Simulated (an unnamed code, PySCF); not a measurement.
# Timings for C3H12Si2: CCSD(T) and more

C3H12Si2 (SMILES CC[SiH2]C[SiH3]) has 17 atoms, and is taken here as neutral and with spin multiplicity 1. A run at the CCSD(T)/def2-SVP level (138 basis functions) finished in 11 s in the unnamed code, on 2 threads of an AMD EPYC 9R45 (Zen 5).

Neighbour distances: Si–C 1.89 to 1.90 Å, C–C 1.54 Å, Si–H 1.49 Å, C–H 1.10 Å. Single points, computed with the unnamed code. Hardware for each run: 2 threads of an AMD EPYC 9R45 (Zen 5).
- PBE0 (def2-SVPD, 204 functions; also forces): 4.8 s; energy −699.87456 hartree, HOMO–LUMO gap 8.70 eV, dipole 0.75 D
- MP2 (def2-TZVPP, 345 functions; 13 frozen orbitals): 6.6 s; energy −699.32799 hartree, correlation energy −0.79161 hartree
- CCSD(T) (def2-SVP, 138 functions; 13 frozen orbitals): 11 s; energy −698.94809 hartree, correlation energy −0.74685 hartree

No ratio to PBE0/def2-SVPD is drawn for MP2/def2-TZVPP or CCSD(T)/def2-SVP, since the runs differ in settings.

Another geometry was used too. Neighbour distances: Si–C 1.90 Å, C–C 1.52 Å, Si–H 1.46 to 1.47 Å, C–H 1.09 Å. NMR calculations, computed with PySCF 2.14.0 (with in-house routines). Settings: density fitting.
- KT2 (STO-3G, 45 functions): mean C shielding 226.8 ppm, mean H shielding 32.18 ppm, HOMO–LUMO gap 11.58 eV
- PBE0 (pcSseg-1, 159 functions): mean C shielding 184.9 ppm, mean H shielding 29.65 ppm, HOMO–LUMO gap 9.00 eV

Another geometry was used too. Neighbour distances: Si–C 1.90 Å, C–C 1.52 Å, Si–H 1.47 Å, C–H 1.09 Å. Single point, run with the unnamed code. Settings: def2-SVP (138 functions); no search from other starts. r²SCAN-D4 took 1.4 s on 2 threads of an AMD EPYC 9R45 (Zen 5). Result: energy −700.12885 hartree.

The CCSD(T)/def2-SVP run was launched with `dft run input.yaml --threads 2 --pin off --max-ram 4350MiB --events-out events.jsonl --progress --plain --runs-dir runs`.

Each time is the wall time of a single run on a shared host, where other jobs can slow it. The times of the unnamed code are those of a development build of December 2026. Unless noted, its times include a search for a lower state from other starts. Results belong to these settings; their convergence is not shown here.
